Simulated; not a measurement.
# The cost of calculations on Al2N2H6Cl2

Al2N2H6Cl2 has 12 atoms, and is taken here as neutral and with spin multiplicity 3, which need not be its ground state. A run at the PBE0/def2-SVPD level (190 basis functions) finished in 2.7 min, on 2 threads of an Arm Neoverse V2. Every run below took under five minutes.

Neighbour distances include: Al–Cl 2.13 Å, Al–Al 2.82 Å, Al–N 1.95 Å, Al–H 1.58 Å. Single point, run with an electronic-structure code. Settings: def2-SVPD (190 functions); unrestricted. PBE0 took 2.7 min on 2 threads of an Arm Neoverse V2. Result: energy −1517.27163 hartree.

Another geometry was used too. Neighbour distances include: Al–Cl 2.03 Å, Al–Al 2.80 Å, Al–N 1.97 Å, Al–H 1.53 Å. Single point, computed with an electronic-structure code. Settings: def2-SVP (130 functions); unrestricted; no search from other starts. r²SCAN-D4 took 9.9 s on 2 threads of an Arm Neoverse V2. Result: energy −1517.73163 hartree.

The PBE0/def2-SVPD run was launched with `dft run input.yaml --threads 2 --pin off --max-ram 6090MiB --events-out events.jsonl --progress --plain --runs-dir runs`.

Each time is the wall time of a single run on a shared host, where other jobs can slow it. The program was a development build of December 2026, and later builds may differ in speed. Unless noted, its times include a search for a lower state from other starts. The results hold for the settings shown, and need not be converged.
